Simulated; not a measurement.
The cost of calculations on C2H6LiNO2

C2H6LiNO2 (SMILES CN=O.[Li][O]C) has 12 atoms, and is taken here as neutral and with spin multiplicity 1. A run at the CCSD(T)/6-31G* level (102 basis functions) finished in 36 s, on 1 thread of an Intel Xeon at 2.5 GHz (Skylake/Cascade Lake). Every run below took under a minute.

Neighbour distances include: N–O 1.21 Å, C–O 1.37 Å, C–N 1.44 Å, Li–O 1.58 Å. No bond of normal length joins CH3NO and CH3LiO, which come within 1.87 Å. Single points, computed with an electronic-structure code. Settings: 6-31G* (102 functions). Each one ran with 1 thread of an Intel Xeon at 2.5 GHz (Skylake/Cascade Lake).

Method     Energy (hartree)  Correlation energy (hartree)  Wall time  Notes
PBE-D4     −292.11587        –                             8.7 s
SVWN5      −290.05977        –                             4.8 s
B97M-V     −292.42514        –                             24 s
r²SCAN-D4  −292.29317        –                             9.3 s
HF         −290.75360        –                             2.1 s
B3LYP      −292.46969        –                             7.5 s
PBE0-D4    −292.12224        –                             6.9 s
ωB97M-V    −292.33983        –                             27 s
MP2        −291.55565        −0.80205                      6.3 s      5 frozen orbitals
CCSD(T)    −291.61784        −0.86424                      36 s       5 frozen orbitals

On like hardware and at like settings, ωB97M-V took about 1.1 times as long as B97M-V, and MP2 about 0.26 times. A ratio under one can come from fewer iterations or a quieter host. No ratio to B97M-V is drawn for CCSD(T), since the runs differ in settings. MP2 gives 93 % of the correlation energy of CCSD(T).

The CCSD(T) run was launched with:
    dft run molecule.yaml --threads 1 --pin off --max-ram 2610MiB --events-out events.jsonl --progress --plain --runs-dir runs

Times are wall-clock times, each measured once on a host shared with other jobs, which makes it rough. The program was a development build of December 2026, and later builds may differ in speed. Unless noted, its times include a search for a lower state from other starts. Results belong to these settings; their convergence is not shown here.
